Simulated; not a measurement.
# C6H11O: results and run times by method

C6H11O (SMILES C[O+]1CC2CC2C1) has 18 atoms, and is taken here with a charge of +1 and with spin multiplicity 1. A run at the r²SCAN-D4/def2-SVP level (153 basis functions) finished in 1.8 s, on 4 threads of an Arm Neoverse V1. Every run below took under ten seconds.

Neighbour distances: C–O 1.44 to 1.47 Å, C–C 1.50 to 1.51 Å, C–H 1.08 to 1.09 Å. Single points, computed with an electronic-structure code. Each one ran with 4 threads of an Arm Neoverse V1.
- r²SCAN-D4 (def2-SVP, 153 functions; no search from other starts): 1.8 s; energy −309.74739 hartree
- HF (STO-3G, 46 functions): 0.20 s; energy −304.50633 hartree

No cost ratio is given, since the runs differ in settings.

The r²SCAN-D4/def2-SVP run was launched with `dft run input.yaml --threads 4 --pin off --max-ram 7830MiB --events-out events.jsonl --progress --plain --runs-dir runs`.

Times are wall-clock times, each measured once on a shared host, where other jobs can slow it. The program was a development build of December 2026, and later builds may differ in speed. Unless noted, its times include a search for a lower state from other starts. Results belong to these settings; their convergence is not shown here.
